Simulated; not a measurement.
SnSiH3OF2: results and run times by method

SnSiH3OF2 (SMILES [OH2+][Sn]([F])=[SiH]F) has 8 atoms, and is taken here with a charge of +1 and with spin multiplicity 1. A run at the r²SCAN-D4/def2-SVP level (101 basis functions) took 2.1 s, on 2 threads of an Arm Neoverse V1.

Neighbour distances include: Sn–Si 2.96 Å, Sn–F 2.05 Å, Sn–O 2.47 Å, Si–F 1.62 Å. Single points, computed with an electronic-structure code. Each run used 2 threads of an Arm Neoverse V1.

Method     Basis                     Energy (hartree)  HOMO–LUMO gap (eV)  Wall time  Notes
r²SCAN-D4  def2-SVP (101 functions)  −779.92059        2.67                2.1 s      no search from other starts; core potential
HF         STO-3G (54 functions)     −6520.34977       –                   0.68 s

No cost ratio is given, since the runs differ in settings.

The r²SCAN-D4/def2-SVP run was launched with:
    dft run input.yaml --threads 2 --pin off --max-ram 4350MiB --events-out events.jsonl --progress --plain --runs-dir runs

Each time is the wall time of a single run on a shared host, where other jobs can slow it. The times of the program are those of a development build of December 2026. Unless noted, its times include a search for a lower state from other starts. The results hold for the settings shown, and need not be converged.
